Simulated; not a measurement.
# CBO at 10 levels of theory: results, times and hardware

CBO has 3 atoms, and is taken here as neutral and with spin multiplicity 4, which need not be its ground state. A run at the CCSDT(Q)/cc-pVTZ level (90 basis functions) finished in 40 s, on one NVIDIA H100 GPU and 2 threads of an AMD EPYC 7R13 (Zen 3). Every run below took under a minute.

Neighbour distances: B–O 1.21 Å, B–C 1.54 Å. Single points, computed with an electronic-structure code. Settings: cc-pVTZ (90 functions); unrestricted.

| Method | Energy (hartree) | Correlation energy (hartree) | Dipole (D) | Wall time | Hardware | Notes |
| --- | --- | --- | --- | --- | --- | --- |
| PBE | −137.88720 | – | – | 1.1 s | 1 × NVIDIA H100 + 2 threads, AMD EPYC 7R13 (Zen 3) |  |
| r²SCAN | −137.99103 | – | 2.63 | 1.5 s | 1 × NVIDIA H100 + 2 threads, AMD EPYC 7R13 (Zen 3) | also forces |
| HF | −137.36782 | – | – | 0.52 s | 1 thread, AMD EPYC 7R13 (Zen 3) |  |
| B3LYP | −138.05658 | – | – | 1.9 s | 1 × NVIDIA H100 + 2 threads, AMD EPYC 7R13 (Zen 3) |  |
| r²SCANh | −137.98310 | – | – | 2.2 s | 1 × NVIDIA H100 + 2 threads, AMD EPYC 7R13 (Zen 3) |  |
| ωB97M-V | −138.01288 | – | 2.69 | 3.8 s | 1 × NVIDIA H100 + 2 threads, AMD EPYC 7R13 (Zen 3) | also forces |
| B2PLYP | −137.95345 | – | – | 2.9 s | 1 × NVIDIA H100 + 2 threads, AMD EPYC 7R13 (Zen 3) | 3 frozen orbitals |
| RPA@PBE | −137.97028 | −0.63910 | – | 1.8 s | 1 × NVIDIA H100 + 2 threads, AMD EPYC 7R13 (Zen 3) | 3 frozen orbitals |
| CCSD(T) | −137.78153 | −0.41372 | – | 9.5 s | 1 × NVIDIA H100 + 2 threads, AMD EPYC 7R13 (Zen 3) | 3 frozen orbitals; also forces |
| CCSDT(Q) | −137.78363 | −0.41581 | – | 40 s | 1 × NVIDIA H100 + 2 threads, AMD EPYC 7R13 (Zen 3) | 3 frozen orbitals |

No ratio to PBE is drawn for the higher levels, because of different settings or searches for a lower state. CCSDT(Q) lies 2.10 millihartree below CCSD(T).

The CCSDT(Q) run was launched with `dft run in.yaml --threads 2 --pin off --events-out ev --progress --plain --max-ram 16896MiB --backend cuda --devices 0, --max-vram 18GiB`.

Each time is the wall time of a single run on a shared host, where other jobs can slow it. Other jobs may have used the GPU too. The times of the program are those of a development build of December 2026. Unless noted, its times include a search for a lower state from other starts. The results hold for the settings shown, and need not be converged.
